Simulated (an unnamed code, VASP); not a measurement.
# Timings for RbPb2P3: r²SCAN

The system is a crystal of composition RbPb2P3. A relaxation of cell and atoms at the r²SCAN+rVV10 level (6 atoms, 6×6×6 k mesh) took 58 min in VASP, with 1 MPI rank on an AMD EPYC (Zen 5).

Starting cell: 6 atoms, space group P6/mmm, edges of 5.784, 5.784 and 5.158 Å, angles of 90°, 90° and 120°, 24.91 Å³ per atom. Relaxation of cell and atoms, computed with VASP 6.6.1. Settings: plane waves to 550 eV with PAW (P, Pb_d, Rb_sv); a 6×6×6 k mesh; no spin polarisation. r²SCAN+rVV10 took 58 min with 1 MPI rank on an AMD EPYC (Zen 5). Result: relaxed volume 25.59 Å³/atom, no gap.

The time of r²SCAN+rVV10 includes a first relaxation with PBE, which took 8.3 min.

Starting cell: 6 atoms, space group P-3m1, edges of 6.100, 6.100 and 6.588 Å, angles of 90°, 90° and 120°, 35.38 Å³ per atom. Relaxation of cell and atoms, computed with the unnamed code. Further output: fields on a grid. Settings: plane waves to 420 eV with PAW; a 6×6×4 k mesh; no spin polarisation; PBEsol. Result: relaxed volume 24.91 Å³/atom, no gap.

Each step of the r²SCAN+rVV10 run was launched with `mpirun -np 1 vasp_std > vasp.out`.

Each time is the wall time of a single run on a host shared with other jobs, which makes it rough. The results hold for the settings shown, and need not be converged.
